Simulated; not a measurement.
# C2H12NPSi2 at 2 levels of theory: results, times and hardware

C2H12NPSi2 (SMILES CN(C)[SiH2][SiH2]P) has 18 atoms, and is taken here as neutral and with spin multiplicity 1. A run at the r²SCAN-D4/def2-SVP level (156 basis functions) needed 2.3 s, on 4 threads of an Arm Neoverse V2. Every run below took under ten seconds.

Neighbour distances include: Si–P 2.24 Å, Si–Si 2.32 Å, Si–N 1.72 Å, C–N 1.44 Å. Single points, run with an electronic-structure code. Each one ran with 4 threads of an Arm Neoverse V2.

| Method | Basis | Energy (hartree) | Wall time | Notes |
| --- | --- | --- | --- | --- |
| r²SCAN-D4 | def2-SVP (156 functions) | −1057.97089 | 2.3 s | no search from other starts |
| HF | STO-3G (54 functions) | −1043.69528 | 0.20 s |  |

No ratio is drawn from the two times, since the runs differ in settings.

The r²SCAN-D4/def2-SVP run was launched with `dft run input.yaml --threads 4 --pin off --max-ram 7830MiB --events-out events.jsonl --progress --plain --runs-dir runs`.

Each time is the wall time of a single run on a shared host, where other jobs can slow it. The times of the program are those of a development build of December 2026. Unless noted, its times include a search for a lower state from other starts. The results hold for the settings shown, and need not be converged.
